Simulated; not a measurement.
# Timings for C5H9AlO: r²SCAN, CCSD(T) and more

C5H9AlO has 16 atoms, and is taken here as neutral and with spin multiplicity 1. A run at the CCSD(T)/def2-SVP level (147 basis functions) needed 99 s, on 2 threads of an Intel Xeon at 2.5 GHz (Skylake/Cascade Lake).

Neighbour distances include: Al–O 1.97 Å, Al–C 1.97 to 2.00 Å, C–O 1.43 to 1.50 Å, C–C 1.23 to 1.45 Å. Single points, run with an electronic-structure code. Each one ran with 2 threads of an Intel Xeon at 2.5 GHz (Skylake/Cascade Lake).

| Method | Basis | Energy (hartree) | Correlation energy (hartree) | HOMO–LUMO gap (eV) | Dipole (D) | Wall time | Notes |
| --- | --- | --- | --- | --- | --- | --- | --- |
| PBE0 | def2-SVPD (219 functions) | −512.80970 | – | 6.70 | 1.74 | 26 s | also forces |
| MP2 | def2-TZVPP (354 functions) | −512.52230 | −1.14340 | – | – | 57 s | 11 frozen orbitals |
| CCSD(T) | def2-SVP (147 functions) | −512.01725 | −1.02685 | – | – | 99 s | 11 frozen orbitals |

No ratio to PBE0/def2-SVPD is drawn for MP2/def2-TZVPP or CCSD(T)/def2-SVP, since the runs differ in settings.

Another geometry was used too. Neighbour distances include: Al–O 1.84 Å, Al–C 2.00 to 2.02 Å, C–O 1.40 to 1.49 Å, C–C 1.20 to 1.45 Å. Single point, run with an electronic-structure code. Settings: def2-SVP (147 functions); no search from other starts. r²SCAN-D4 took 6.6 s on 2 threads of an Intel Xeon at 2.5 GHz (Skylake/Cascade Lake). Result: energy −513.03630 hartree, HOMO–LUMO gap 5.67 eV.

The CCSD(T)/def2-SVP run was launched with `dft run input.yaml --threads 2 --pin off --max-ram 5220MiB --events-out events.jsonl --progress --plain --runs-dir runs`.

Each time is the wall time of a single run on a shared host, where other jobs can slow it. The program was a development build of December 2026, and later builds may differ in speed. Unless noted, its times include a search for a lower state from other starts. The results hold for the settings shown, and need not be converged.
